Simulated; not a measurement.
# Timings for C4H12AlN: r²SCAN50 and RPA@HF

C4H12AlN has 18 atoms, and is taken here with a charge of −1 and with spin multiplicity 2. A run at the RPA@HF/x2c-TZVPPall level (365 basis functions) needed 30 s, on 4 threads of an Intel Xeon 6975P-C (Granite Rapids). Every run below took under ten minutes.

Neighbour distances include: Al–N 1.78 Å, Al–C 1.97 Å, C–C 1.53 Å, N–H 1.01 Å. Single points, run with an electronic-structure code. Settings: unrestricted. Hardware for each run: 4 threads of an Intel Xeon 6975P-C (Granite Rapids).

| Method | Basis | Energy (hartree) | Correlation energy (hartree) | Wall time | Notes |
| --- | --- | --- | --- | --- | --- |
| r²SCAN50-D3(BJ) | aug-pcseg-2 (556 functions) | −456.75783 | – | 5.8 min | also forces |
| RPA@HF | x2c-TZVPPall (365 functions) | −456.66220 | −1.26495 | 30 s | 10 frozen orbitals; density fitting |

No cost ratio is given, since the runs differ in settings.

The RPA@HF/x2c-TZVPPall run was launched with `dft run in.yaml --threads 4 --pin off --events-out ev --progress --plain --max-ram 11315MiB`.

Times are wall-clock times, each measured once on a host shared with other jobs, which makes it rough. The times of the program are those of a development build of December 2026. Unless noted, its times include a search for a lower state from other starts. Results belong to these settings; their convergence is not shown here.
